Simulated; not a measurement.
# Timings for CH5BClFOSi: PBE, CCSD(T) and more

CH5BClFOSi (SMILES FCO[SiH2]BCl) has 11 atoms, and is taken here as neutral and with spin multiplicity 1. A run at the CCSD(T)/def2-TZVPP level (278 basis functions) needed 3.1 min, on 4 threads of an Intel Xeon Platinum 8259CL (Cascade Lake). Every run below took under five minutes.

Neighbour distances include: Si–O 1.67 Å, B–Cl 1.74 Å, B–Si 2.01 Å, C–F 1.38 Å. Single points, run with an electronic-structure code. Each one ran with 4 threads of an Intel Xeon Platinum 8259CL (Cascade Lake).

| Method | Basis | Energy (hartree) | Correlation energy (hartree) | HOMO–LUMO gap (eV) | Dipole (D) | Wall time | Notes |
| --- | --- | --- | --- | --- | --- | --- | --- |
| PBE-D4 | def2-TZVPP (278 functions) | −990.29197 | – | 3.33 | 1.00 | 2.9 s | also forces |
| r²SCAN-D4 | def2-TZVPP (278 functions) | −990.72144 | – | 3.86 | 1.11 | 4.8 s | also forces |
| PBE0-D4 | def2-TZVPP (278 functions) | −990.36891 | – | 5.57 | – | 3.8 s |  |
| ωB97M-V | def2-TZVPP (278 functions) | −990.77148 | – | 9.77 | 1.13 | 12 s | also forces |
| ωB97X-V | def2-TZVPP (278 functions) | −990.70915 | – | 10.15 | – | 8.5 s |  |
| B2PLYP | def2-TZVPP (278 functions) | −990.48240 | – | – | – | 7.0 s | 14 frozen orbitals |
| MP2 | def2-QZVPP (518 functions) | −989.55702 | −1.14359 | – | – | 27 s | 14 frozen orbitals |
| CCSD(T) | def2-TZVPP (278 functions) | −989.52941 | −1.14856 | – | – | 3.1 min | 14 frozen orbitals |

On like hardware and at like settings, r²SCAN-D4/def2-TZVPP took about 1.7 times as long as PBE-D4/def2-TZVPP, and ωB97M-V/def2-TZVPP about 4.1 times. No ratio to PBE-D4/def2-TZVPP is drawn for the other higher levels, since the runs differ in settings.

The CCSD(T)/def2-TZVPP run was launched with `dft run in.yaml --threads 4 --pin off --events-out ev --progress --plain --max-ram 10444MiB`.

Each time is the wall time of a single run on a shared host, where other jobs can slow it. The program was a development build of December 2026, and later builds may differ in speed. Unless noted, its times include a search for a lower state from other starts. The results hold for the settings shown, and need not be converged.
